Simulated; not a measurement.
The cost of calculations on C4H7BrF2

C4H7BrF2 (SMILES CC(CF)C(F)Br) has 14 atoms, and is taken here as neutral and with spin multiplicity 1. A run at the r²SCAN-D4/def2-SVP level (151 basis functions) finished in 1.6 s, on 4 threads of an Arm Neoverse V2. Every run below took under ten seconds.

Neighbour distances: C–Br 1.96 Å, C–F 1.35 to 1.37 Å, C–C 1.52 to 1.53 Å, C–H 1.09 to 1.10 Å. Single points, computed with an electronic-structure code. Each one ran with 4 threads of an Arm Neoverse V2.

Method     Basis                     Energy (hartree)  Wall time  Notes
r²SCAN-D4  def2-SVP (151 functions)  −2929.70633       1.6 s      no search from other starts
HF         STO-3G (55 functions)     −2894.44887       0.20 s

No cost ratio is given, since the runs differ in settings.

The r²SCAN-D4/def2-SVP run was launched with:
    dft run input.yaml --threads 4 --pin off --max-ram 7830MiB --events-out events.jsonl --progress --plain --runs-dir runs

Each time is the wall time of a single run on a host shared with other jobs, which makes it rough. The program was a development build of December 2026, and later builds may differ in speed. Unless noted, its times include a search for a lower state from other starts. The results hold for the settings shown, and need not be converged.
